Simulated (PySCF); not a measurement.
# The cost of calculations on C4H9NP2

C4H9NP2 (SMILES CP(CP)CC#N) has 16 atoms, and is taken here as neutral and with spin multiplicity 1. An NMR calculation at the PBE0/pcSseg-1 level (178 basis functions) took 21 s in PySCF, on 1 thread of an Arm Neoverse V1. Every run below took under a minute.

Neighbour distances include: C–P 1.85 to 1.88 Å, C–N 1.16 Å, C–C 1.45 Å, P–H 1.43 Å. NMR calculations, run with PySCF 2.14.0 (with in-house routines). Settings: pcSseg-1 (178 functions); density fitting. Each run used 1 thread of an Arm Neoverse V1.

| Method | Mean C shielding (ppm) | Mean H shielding (ppm) | HOMO–LUMO gap (eV) | Wall time | Notes |
| --- | --- | --- | --- | --- | --- |
| KT2 | 140.7 | 29.22 | 5.09 | 33 s |  |
| PBE0 | 139.4 | 29.16 | 7.16 | 21 s | continuum solvent, dichloromethane |

No ratio is drawn from the two times, since the runs differ in settings.

Each time is the wall time of a single run on a host shared with other jobs, which makes it rough. Results belong to these settings; their convergence is not shown here.
